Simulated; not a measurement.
# C2H5AlSi at 6 levels of theory: results, times and hardware

C2H5AlSi has 9 atoms, and is taken here as neutral and with spin multiplicity 1. A run at the CCSD(T)/def2-TZVPP level (216 basis functions) took 66 s, on 2 threads of an Arm Neoverse V2. Every run below took under five minutes.

Neighbour distances include: Al–Si 2.46 Å, Si–C 1.85 Å, Al–C 2.26 to 2.33 Å, C–C 1.23 Å. Single points, computed with an electronic-structure code. Settings: def2-TZVPP (216 functions). Hardware for each run: 2 threads of an Arm Neoverse V2.
- PBE-D4: 2.8 s; energy −610.71335 hartree
- r²SCAN-D4: 6.0 s; energy −611.00278 hartree
- B3LYP-D4: 3.3 s; energy −611.16395 hartree
- PBE0-D4: 3.8 s; energy −610.77047 hartree, HOMO–LUMO gap 5.82 eV
- ωB97M-V: 12 s; energy −611.02288 hartree
- CCSD(T) (12 frozen orbitals): 66 s; energy −610.04294 hartree, correlation energy −0.58327 hartree

At the same numerical settings on the same kind of machine, r²SCAN-D4 took about 2.2 times as long as PBE-D4, ωB97M-V about 4.4 times and CCSD(T) about 24 times.

The CCSD(T) run was launched with `dft run in.yaml --threads 2 --pin off --events-out ev --progress --plain --max-ram 4352MiB`.

Times are wall-clock times, each measured once on a shared host, where other jobs can slow it. The times of the program are those of a development build of December 2026. Unless noted, its times include a search for a lower state from other starts. The results hold for the settings shown, and need not be converged.
